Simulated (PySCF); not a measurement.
# How long does PBE0 take for C5H3BF2?

C5H3BF2 (SMILES C#CC(C#C)B(F)F) has 11 atoms, and is taken here as neutral and with spin multiplicity 1. An NMR calculation at the PBE0/pcSseg-1 level (151 basis functions) took 31 s in PySCF, on 1 thread of an Arm Neoverse N1. Every run below took under a minute.

Neighbour distances: B–F 1.31 to 1.32 Å, C–C 1.20 to 1.46 Å, B–C 1.60 Å, C–H 1.05 to 1.10 Å. NMR calculation with field gradients, run with PySCF 2.14.0 (with in-house routines). Settings: pcSseg-1 (151 functions); density fitting. PBE0 took 31 s on 1 thread of an Arm Neoverse N1. Result: mean C shielding 121.4 ppm, mean H shielding 29.49 ppm, HOMO–LUMO gap 7.50 eV.

Neighbour distances: B–F 1.31 to 1.32 Å, C–C 1.20 to 1.46 Å, B–C 1.60 Å, C–H 1.05 to 1.10 Å. NMR calculation, run with PySCF 2.14.0 (with in-house routines). Settings: pcSseg-1 (151 functions); density fitting; continuum solvent, tetrahydrofuran. KT2 took 13 s on 1 thread of an Intel Xeon 6975P-C (Granite Rapids). Result: mean C shielding 125.8 ppm, mean H shielding 28.85 ppm, HOMO–LUMO gap 5.25 eV.

Times are wall-clock times, each measured once on a host shared with other jobs, which makes it rough. Results belong to these settings; their convergence is not shown here.
